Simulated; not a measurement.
# The cost of calculations on PdF2

PdF2 has 3 atoms, and is taken here as neutral and with spin multiplicity 3, which need not be its ground state. A run at the CCSD(T)/def2-TZVPP level (118 basis functions) took 13 s, on 4 threads of an Arm Neoverse V2, building on an earlier run. Every run below took under a minute.

Neighbour distances: Pd–F 1.89 Å. Single points, run with an electronic-structure code. Settings: unrestricted; no search from other starts. Hardware for each run: 4 threads of an Arm Neoverse V2.

| Method | Basis | Energy (hartree) | Correlation energy (hartree) | Wall time | Notes |
| --- | --- | --- | --- | --- | --- |
| BLYP-D4 | def2-TZVP (102 functions) | −327.62747 | – | 3.5 s | core potential; started from an earlier run |
| PBE-D4 | def2-TZVP (102 functions) | −327.49028 | – | 3.5 s | core potential; started from an earlier run |
| r²SCAN-D4 | def2-TZVP (102 functions) | −327.61457 | – | 5.5 s | core potential; started from an earlier run |
| HF | STO-3G (37 functions) | −5085.40872 | – | 0.90 s |  |
| LC-ωPBE | def2-TZVP (102 functions) | −327.55522 | – | 5.5 s | core potential; started from an earlier run |
| ωB97M-V | def2-TZVP (102 functions) | −327.51488 | – | 27 s | core potential; started from an earlier run |
| ωB97X-V | def2-TZVP (102 functions) | −327.53537 | – | 21 s | core potential; started from an earlier run |
| B2PLYP | def2-TZVP (102 functions) | −327.39315 | – | 8.5 s | 2 frozen orbitals; core potential; started from an earlier run |
| MP2 | def2-TZVP (102 functions) | −326.93421 | −0.94545 | 1.8 s | 2 frozen orbitals; core potential; started from an earlier run |
| RPA@PBE | def2-TZVP (102 functions) | −327.30435 | −1.41815 | 5.0 s | 2 frozen orbitals; core potential; started from an earlier run |
| CCSD(T) | def2-TZVPP (118 functions) | −327.12642 | −1.13097 | 13 s | 2 frozen orbitals; core potential; started from an earlier run |

No ratio to PBE-D4/def2-TZVP is drawn for the higher levels, because of different settings or a start from an earlier run.

The CCSD(T)/def2-TZVPP run was launched with `dft run in.yaml --threads 4 --pin off --events-out ev --progress --plain --max-ram 3916MiB`.

Times are wall-clock times, each measured once on a host shared with other jobs, which makes it rough. The program was a development build of December 2026, and later builds may differ in speed. The results hold for the settings shown, and need not be converged.
